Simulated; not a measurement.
# How long does HSE06 take for W22SiS48?

The system is a supercell of composition W22SiS48 with a charge of −4 per cell. A run at the HSE06 level (71 atoms, 1×1×1 shifted k mesh) took 19 s, on one NVIDIA H100 GPU and 4 threads of an AMD EPYC 7R13 (Zen 3). Every run below took under a minute.

Cell: 71 atoms, edges of 10.833, 10.833 and 12.165 Å, angles of 90°, 90° and 120°, 17.41 Å³ per atom. Single points with forces, computed with an electronic-structure code. Settings: a 1×1×1 shifted k mesh; no spin polarisation. Each one ran with one NVIDIA H100 GPU and 4 threads of an AMD EPYC 7R13 (Zen 3).

| Method | Basis | Gap (eV) | Largest force (eV/Å) | Wall time |
| --- | --- | --- | --- | --- |
| r²SCAN | PAW (an earlier set), 500 eV | 0.36 | 0.326 | 3.4 s |
| HSE06 | PAW (an earlier set), 420 eV | – | 0.571 | 19 s |

No ratio is drawn from the two times, since the runs differ in settings. At one k point in this cell, the results of HSE06 may be off.

Times are wall-clock times, each measured once on a shared host, where other jobs can slow it. Other jobs may have used the GPU too. The times of the program are those of a development build of December 2026. Gaps lie between the cell's highest filled and lowest empty level on the k mesh. The results hold for the settings shown, and need not be converged.
